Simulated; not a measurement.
# The cost of calculations on CH5NaOSi2

CH5NaOSi2 has 10 atoms, and is taken here as neutral and with spin multiplicity 1. A run at the r²SCAN-D4/def2-SVP level (104 basis functions) took 2.1 s, on 2 threads of an Arm Neoverse V2. Every run below took under ten seconds.

Neighbour distances include: Si–Si 2.32 Å, Na–Si 3.12 Å, Si–O 1.55 Å, Si–C 1.79 Å. Single points, computed with an electronic-structure code. Hardware for each run: 2 threads of an Arm Neoverse V2.

| Method | Basis | Energy (hartree) | Wall time | Notes |
| --- | --- | --- | --- | --- |
| r²SCAN-D4 | def2-SVP (104 functions) | −857.16361 | 2.1 s | no search from other starts |
| HF | STO-3G (42 functions) | −845.13607 | 0.16 s |  |

No cost ratio is given, since the runs differ in settings.

The r²SCAN-D4/def2-SVP run was launched with `dft run input.yaml --threads 2 --pin off --max-ram 4350MiB --events-out events.jsonl --progress --plain --runs-dir runs`.

Times are wall-clock times, each measured once on a host shared with other jobs, which makes it rough. The program was a development build of December 2026, and later builds may differ in speed. Unless noted, its times include a search for a lower state from other starts. Results belong to these settings; their convergence is not shown here.
